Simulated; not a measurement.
How long does r²SCAN take for InGaSiH4O?

InGaSiH4O has 8 atoms, and is taken here as neutral and with spin multiplicity 1. A run at the r²SCAN-D4/def2-SVP level (110 basis functions) took 2.3 s, on 2 threads of an Intel Xeon Platinum 8259CL (Cascade Lake). Every run below took under ten seconds.

Neighbour distances: In–O 2.46 Å, Ga–O 2.02 Å, Si–O 1.62 Å, Si–H 1.47 to 1.48 Å. No bond of normal length joins InGaSiH3O and H, which come within 2.31 Å. Single points, run with an electronic-structure code. Each run used 2 threads of an Intel Xeon Platinum 8259CL (Cascade Lake).

Method     Basis                     Energy (hartree)  HOMO–LUMO gap (eV)  Wall time  Notes
r²SCAN-D4  def2-SVP (110 functions)  −2481.77016       2.98                2.3 s      no search from other starts; core potential
HF         STO-3G (63 functions)     −7945.42456       –                   5.1 s

No cost ratio is given, since the runs differ in settings.

The r²SCAN-D4/def2-SVP run was launched with:
    dft run input.yaml --threads 2 --pin off --max-ram 4350MiB --events-out events.jsonl --progress --plain --runs-dir runs

Times are wall-clock times, each measured once on a shared host, where other jobs can slow it. The program was a development build of December 2026, and later builds may differ in speed. Unless noted, its times include a search for a lower state from other starts. Results belong to these settings; their convergence is not shown here.
